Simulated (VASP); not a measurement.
# What PBE and r²SCAN cost for K16S7Br

The system is a supercell of composition K16S7Br with a charge of +1 per cell. A run at the r²SCAN level (24 atoms, 2×2×2 k mesh) needed 25 min in VASP, with 1 MPI rank on an Intel Xeon 6975P-C (Granite Rapids).

Cell: 24 atoms, edges of 10.485 Å, angles of 60°, 33.96 Å³ per atom. Single points with forces and stress, computed with VASP 6.6.1. Settings: plane waves to 520 eV with PAW (Br, K_sv, S); a 2×2×2 k mesh; no spin polarisation. Each run used 1 MPI rank on an Intel Xeon 6975P-C (Granite Rapids).

| Method | Largest force (eV/Å) | Wall time | Notes |
| --- | --- | --- | --- |
| PBE | 0.005 | 13 min |  |
| r²SCAN | 0.011 | 25 min | also field gradients |

No ratio is drawn from the two times, since the runs differ in settings. The time of r²SCAN includes a first step with PBE, which took 5.7 min.

Each step of the r²SCAN run was launched with `mpirun -np 1 vasp_std > vasp.out`.

Times are wall-clock times, each measured once on a host shared with other jobs, which makes it rough. The results hold for the settings shown, and need not be converged.
